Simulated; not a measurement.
How long does CCSD(T) take for CH8N2Si2?

CH8N2Si2 (SMILES C=N[SiH](N)[SiH3]) has 13 atoms, and is taken here as neutral and with spin multiplicity 1. A run at the CCSD(T)/def2-TZVPP level (289 basis functions) finished in 4.3 min, on 4 threads of an Arm Neoverse V1. Every run below took under five minutes.

Neighbour distances include: Si–Si 2.34 Å, Si–N 1.71 to 1.75 Å, C–N 1.26 Å, Si–H 1.49 to 1.50 Å. Single points, run with an electronic-structure code. Each one ran with 4 threads of an Arm Neoverse V1.

Method     Basis                       Energy (hartree)  Correlation energy (hartree)  HOMO–LUMO gap (eV)  Dipole (D)  Wall time  Notes
PBE-D4     def2-TZVPP (289 functions)  −731.02151        –                             3.59                1.48        3.2 s      also forces
r²SCAN-D4  def2-TZVPP (289 functions)  −731.36679        –                             4.07                1.52        6.0 s      also forces
PBE0-D4    def2-TZVPP (289 functions)  −731.08951        –                             6.05                –           4.2 s
ωB97M-V    def2-TZVPP (289 functions)  −731.39238        –                             10.52               1.62        15 s       also forces
ωB97X-V    def2-TZVPP (289 functions)  −731.36780        –                             10.76               –           11 s
B2PLYP     def2-TZVPP (289 functions)  −731.13969        –                             –                   –           7.5 s      13 frozen orbitals
MP2        def2-QZVPP (551 functions)  −730.30381        −0.88047                      –                   –           34 s       13 frozen orbitals
CCSD(T)    def2-TZVPP (289 functions)  −730.31158        −0.91373                      –                   –           4.3 min    13 frozen orbitals

At the same numerical settings on the same kind of machine, r²SCAN-D4/def2-TZVPP took about 1.9 times as long as PBE-D4/def2-TZVPP, and ωB97M-V/def2-TZVPP about 4.7 times. No ratio to PBE-D4/def2-TZVPP is drawn for the other higher levels, since the runs differ in settings.

The CCSD(T)/def2-TZVPP run was launched with:
    dft run in.yaml --threads 4 --pin off --events-out ev --progress --plain --max-ram 10444MiB

Each time is the wall time of a single run on a host shared with other jobs, which makes it rough. The program was a development build of December 2026, and later builds may differ in speed. Unless noted, its times include a search for a lower state from other starts. The results hold for the settings shown, and need not be converged.
